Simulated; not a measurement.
# B3N4H7O: results and run times by method

B3N4H7O (SMILES NB1NBNB(O)N1) has 15 atoms, and is taken here as neutral and with spin multiplicity 1. A run at the CCSD(T)/def2-SVP level (147 basis functions) needed 1.7 min, on 2 threads of an Arm Neoverse V1. Every run below took under five minutes.

Neighbour distances include: B–O 1.39 Å, B–N 1.43 to 1.46 Å, O–H 0.97 Å, N–H 1.02 Å. Single points, computed with an electronic-structure code. Each one ran with 2 threads of an Arm Neoverse V1.
- MP2 (def2-TZVPP, 346 functions; 8 frozen orbitals): 28 s; energy −372.66087 hartree, correlation energy −1.34765 hartree
- CCSD(T) (def2-SVP, 147 functions; 8 frozen orbitals): 1.7 min; energy −372.05507 hartree, correlation energy −1.16867 hartree

No cost ratio is given, since the runs differ in settings.

Another geometry was used too. Neighbour distances include: B–O 1.37 Å, B–N 1.41 to 1.43 Å, O–H 0.96 Å, N–H 1.00 to 1.01 Å. Single point, computed with an electronic-structure code. Settings: def2-SVP (147 functions); no search from other starts. r²SCAN-D4 took 4.2 s on 2 threads of an Arm Neoverse V1. Result: energy −372.87223 hartree, HOMO–LUMO gap 6.41 eV.

The CCSD(T)/def2-SVP run was launched with `dft run input.yaml --threads 2 --pin off --max-ram 5220MiB --events-out events.jsonl --progress --plain --runs-dir runs`.

Times are wall-clock times, each measured once on a shared host, where other jobs can slow it. The times of the program are those of a development build of December 2026. Unless noted, its times include a search for a lower state from other starts. The results hold for the settings shown, and need not be converged.
